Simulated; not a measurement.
C2H10GeSi: results and run times by method

C2H10GeSi (SMILES C[SiH2][CH2][GeH3]) has 14 atoms, and is taken here as neutral and with spin multiplicity 1. A run at the CCSD(T)/def2-TZVPP level (292 basis functions) finished in 7.0 s, on one NVIDIA H100 GPU and 2 threads of an AMD EPYC 7R13 (Zen 3).

Neighbour distances include: Ge–C 1.96 Å, Si–C 1.87 Å, Ge–H 1.54 Å, Si–H 1.49 Å. Single points, computed with an electronic-structure code. Hardware for each run: one NVIDIA H100 GPU and 2 threads of an AMD EPYC 7R13 (Zen 3).

Method     Basis                       Energy (hartree)  Correlation energy (hartree)  HOMO–LUMO gap (eV)  Dipole (D)  Wall time  Notes
PBE-D4     def2-TZVPP (292 functions)  −2448.18434       –                             7.06                0.68        2.3 s      also forces
r²SCAN-D4  def2-TZVPP (292 functions)  −2448.68599       –                             7.81                0.69        3.6 s      also forces
B3LYP-D4   def2-TZVPP (292 functions)  −2448.86949       –                             8.60                0.66        2.6 s      also forces
PBE0-D4    def2-TZVPP (292 functions)  −2448.29173       –                             9.06                –           2.3 s
ωB97X-V    def2-TZVPP (292 functions)  −2448.51759       –                             13.27               –           3.6 s
B2PLYP     def2-TZVPP (292 functions)  −2448.19657       –                             –                   –           3.6 s      16 frozen orbitals
MP2        def2-QZVPP (573 functions)  −2447.01402       −1.05031                      –                   –           7.5 s      16 frozen orbitals
CCSD(T)    def2-TZVPP (292 functions)  −2446.74907       −0.84047                      –                   –           7.0 s      16 frozen orbitals

No ratio to PBE-D4/def2-TZVPP is drawn for the higher levels, because of different settings or a GPU on a shared host.

The CCSD(T)/def2-TZVPP run was launched with:
    dft run in.yaml --threads 2 --pin off --events-out ev --progress --plain --max-ram 22528MiB --backend cuda --devices 0, --max-vram 18GiB

Each time is the wall time of a single run on a shared host, where other jobs can slow it. Other jobs may have used the GPU too. The program was a development build of December 2026, and later builds may differ in speed. Unless noted, its times include a search for a lower state from other starts. Results belong to these settings; their convergence is not shown here.
